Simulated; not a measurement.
What PBE and CCSD(T) cost for C3H2F2O

C3H2F2O (SMILES O=CC(F)=CF) has 8 atoms, and is taken here as neutral and with spin multiplicity 1. A run at the CCSD(T)/def2-TZVPP level (214 basis functions) needed 2.3 min, on 4 threads of an Arm Neoverse V1.

Neighbour distances: C–F 1.32 to 1.33 Å, C–O 1.20 Å, C–C 1.33 to 1.47 Å, C–H 1.08 to 1.11 Å. Single points, computed with an electronic-structure code. Each one ran with 4 threads of an Arm Neoverse V1.

Method     Basis                       Energy (hartree)  Correlation energy (hartree)  HOMO–LUMO gap (eV)  Dipole (D)  Wall time  Notes
PBE-D4     def2-TZVPP (214 functions)  −390.14450        –                             3.24                0.71        1.9 s      also forces
r²SCAN-D4  def2-TZVPP (214 functions)  −390.36058        –                             3.71                0.67        3.8 s      also forces
PBE0-D4    def2-TZVPP (214 functions)  −390.13987        –                             5.85                –           2.1 s
ωB97M-V    def2-TZVPP (214 functions)  −390.43506        –                             10.27               0.45        8.5 s      also forces
ωB97X-V    def2-TZVPP (214 functions)  −390.41441        –                             10.41               –           6.0 s
B2PLYP     def2-TZVPP (214 functions)  −390.29147        –                             –                   –           4.2 s      6 frozen orbitals
MP2        def2-QZVPP (402 functions)  −389.91361        −1.27801                      –                   –           25 s       6 frozen orbitals
CCSD(T)    def2-TZVPP (214 functions)  −389.86194        −1.24331                      –                   –           2.3 min    6 frozen orbitals

At the same numerical settings on the same kind of machine, r²SCAN-D4/def2-TZVPP took about 2.0 times as long as PBE-D4/def2-TZVPP, and ωB97M-V/def2-TZVPP about 4.5 times. No ratio to PBE-D4/def2-TZVPP is drawn for the other higher levels, since the runs differ in settings.

The CCSD(T)/def2-TZVPP run was launched with:
    dft run in.yaml --threads 4 --pin off --events-out ev --progress --plain --max-ram 10444MiB

Times are wall-clock times, each measured once on a shared host, where other jobs can slow it. The times of the program are those of a development build of December 2026. Unless noted, its times include a search for a lower state from other starts. Results belong to these settings; their convergence is not shown here.
